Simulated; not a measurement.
# AlSn3 at 2 levels of theory: results, times and hardware

The system is a crystal of composition AlSn3. A run at the r²SCAN level (12 atoms, 10×10×2 k mesh) took 36 s, on 1 thread of an AMD EPYC 9R45 (Zen 5). Every run below took under a minute.

Cell: 12 atoms, space group P4/mmm, edges of 3.319, 3.319 and 27.425 Å, angles of 90°, 25.18 Å³ per atom. Single points with forces and stress, computed with an electronic-structure code. Settings: no spin polarisation. Each one ran with 1 thread of an AMD EPYC 9R45 (Zen 5).
- PBE (plane waves to 420 eV with PAW; 6×6×1 mesh): 4.1 s; no gap, pressure 0.4 GPa, largest force 0.095 eV/Å
- r²SCAN (plane waves to 500 eV with PAW; 10×10×2 mesh): 36 s; no gap, pressure −1.5 GPa, largest force 0.101 eV/Å

No cost ratio is given, since the runs differ in settings.

The r²SCAN run was launched with `dft run input.yaml --threads 1 --pin off --max-ram 2560MiB --backend cpu --events-out ev --progress --plain --runs-dir out`.

Each time is the wall time of a single run on a shared host, where other jobs can slow it. The times of the program are those of a development build of December 2026. Results belong to these settings; their convergence is not shown here.
